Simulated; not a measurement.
# Timings for C2BeS2: HF and r²SCAN

C2BeS2 (SMILES [Be]1[c]2ss[c]21) has 5 atoms, and is taken here as neutral and with spin multiplicity 1. A run at the r²SCAN-D4/def2-SVP level (73 basis functions) took 2.2 s, on 2 threads of an Arm Neoverse N1.

Neighbour distances: S–S 2.11 Å, C–S 1.76 Å, C–C 1.39 Å, Be–C 1.62 Å. Single points, run with an electronic-structure code. Each run used 2 threads of an Arm Neoverse N1.

| Method | Basis | Energy (hartree) | Wall time | Notes |
| --- | --- | --- | --- | --- |
| r²SCAN-D4 | def2-SVP (73 functions) | −886.77136 | 2.2 s | no search from other starts |
| HF | STO-3G (33 functions) | −875.45289 | 0.20 s |  |

No ratio is drawn from the two times, since the runs differ in settings.

The r²SCAN-D4/def2-SVP run was launched with `dft run input.yaml --threads 2 --pin off --max-ram 4350MiB --events-out events.jsonl --progress --plain --runs-dir runs`.

Each time is the wall time of a single run on a host shared with other jobs, which makes it rough. The program was a development build of December 2026, and later builds may differ in speed. Unless noted, its times include a search for a lower state from other starts. Results belong to these settings; their convergence is not shown here.
